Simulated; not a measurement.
# AlSi3H6F: results and run times by method

AlSi3H6F has 11 atoms, and is taken here as neutral and with spin multiplicity 1. A run at the r²SCAN-D4/def2-SVP level (116 basis functions) took 1.2 s, on 2 threads of an Intel Xeon 6975P-C (Granite Rapids). Every run below took under ten seconds.

Neighbour distances include: Si–Si 2.32 to 2.37 Å, Al–Si 2.46 to 2.54 Å, Al–F 1.67 Å, Si–H 1.46 to 1.49 Å. Single points, run with an electronic-structure code. Each run used 2 threads of an Intel Xeon 6975P-C (Granite Rapids).
- r²SCAN-D4 (def2-SVP, 116 functions; no search from other starts): 1.2 s; energy −1213.77919 hartree, HOMO–LUMO gap 1.77 eV
- HF (STO-3G, 47 functions): 0.16 s; energy −1197.28490 hartree

No ratio is drawn from the two times, since the runs differ in settings.

The r²SCAN-D4/def2-SVP run was launched with `dft run input.yaml --threads 2 --pin off --max-ram 4350MiB --events-out events.jsonl --progress --plain --runs-dir runs`.

Times are wall-clock times, each measured once on a shared host, where other jobs can slow it. The program was a development build of December 2026, and later builds may differ in speed. Unless noted, its times include a search for a lower state from other starts. The results hold for the settings shown, and need not be converged.
